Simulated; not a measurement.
The cost of calculations on Si49C48

The system is a supercell of composition Si49C48 with a charge of −2 per cell. A run at the HSE06 level (97 atoms, 1×1×1 shifted k mesh) needed 16 s, on one NVIDIA GB200 GPU and 8 threads of an Arm Neoverse V2.

Cell: 97 atoms, edges of 9.234, 10.663 and 10.076 Å, angles of 90°, 10.23 Å³ per atom. Single points with forces, populations and analysis of states, computed with an electronic-structure code. Settings: a 1×1×1 shifted k mesh; no spin polarisation; symmetry off. Each one ran with one NVIDIA GB200 GPU and 8 threads of an Arm Neoverse V2.

Method  Basis        Gap (eV)  Largest force (eV/Å)  Wall time
r²SCAN  PAW, 500 eV  0.59      0.403                 3.5 s
HSE06   PAW, 420 eV  –         0.433                 16 s

No ratio is drawn from the two times, since the runs differ in settings. At one k point in this cell, the results of HSE06 may be off.

The HSE06 run was launched with:
    dft run in.yaml --threads 8 --pin off --max-ram 118750MiB --runs-dir r --events-out ev --progress --plain --backend cuda --devices 0, --max-vram 170GiB

Each time is the wall time of a single run on a shared host, where other jobs can slow it. Other jobs may have used the GPU too. The times of the program are those of a development build of December 2026. Gaps lie between the cell's highest filled and lowest empty level on the k mesh. Results belong to these settings; their convergence is not shown here.
